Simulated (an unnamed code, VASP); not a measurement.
# The cost of calculations on YAlSe3

The system is a crystal of composition YAlSe3. A relaxation of cell and atoms at the r²SCAN+rVV10 level (5 atoms, 6×6×6 k mesh) took 13 min in VASP, with 1 MPI rank on an Intel Xeon.

Starting cell: 5 atoms, space group Pm-3m, edges of 4.833 Å, angles of 90°, 22.58 Å³ per atom. Relaxation of cell and atoms, computed with VASP 6.6.1. Settings: plane waves to 550 eV with PAW (Al, Se, Y_sv); a 6×6×6 k mesh; no spin polarisation. r²SCAN+rVV10 took 13 min with 1 MPI rank on an Intel Xeon. Result: relaxed volume 22.86 Å³/atom, no gap.

The time of r²SCAN+rVV10 includes a first relaxation with PBE, which took 90 s.

Starting cell: 10 atoms, space group P1, edges of 4.800, 4.886 and 9.889 Å, angles of 90.1°, 89.2° and 90°, 23.19 Å³ per atom. Relaxation of cell and atoms, computed with the unnamed code. Settings: plane waves to 420 eV with PAW; a 4×4×2 k mesh; no spin polarisation; PBEsol. Result: relaxed volume 24.52 Å³/atom, gap 0.88 eV.

Each step of the r²SCAN+rVV10 run was launched with `mpirun -np 1 vasp_std > vasp.out`.

Times are wall-clock times, each measured once on a shared host, where other jobs can slow it. Gaps are read on the k mesh, which can miss the band edges. The results hold for the settings shown, and need not be converged.
